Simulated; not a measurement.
# Timings for VOF3: PBE and r²SCAN

The system is a periodic cell of composition VOF3. A run at the r²SCAN level (20 atoms, 4×4×3 k mesh) took 4.6 min, on 1 thread of an Arm Neoverse V2. Every run below took under five minutes.

Cell: 20 atoms, space group P1, edges of 5.343, 5.561 and 9.635 Å, angles of 88.8°, 87.7° and 88.7°, 14.30 Å³ per atom. Single points with forces, stress, populations and field gradients, run with an electronic-structure code. Settings: a 4×4×3 k mesh; no spin polarisation. Hardware for each run: 1 thread of an Arm Neoverse V2.

| Method | Basis | Gap (eV) | Pressure (GPa) | Largest force (eV/Å) | Wall time | Notes |
| --- | --- | --- | --- | --- | --- | --- |
| PBE | PAW, 420 eV | 2.73 | −3.4 | 1.320 | 2.2 min |  |
| r²SCAN | PAW, 500 eV | 3.01 | −7.8 | 1.923 | 4.6 min | also fields on a grid |

No ratio is drawn from the two times, since the runs differ in settings. The forces show that the atoms are well away from equilibrium.

The r²SCAN run was launched with `dft run input.yaml --threads 1 --pin off --max-ram 2560MiB --backend cpu --events-out ev --progress --plain --runs-dir out`.

Each time is the wall time of a single run on a shared host, where other jobs can slow it. The times of the program are those of a development build of December 2026. Gaps are read on the k mesh, which can miss the band edges. The results hold for the settings shown, and need not be converged.
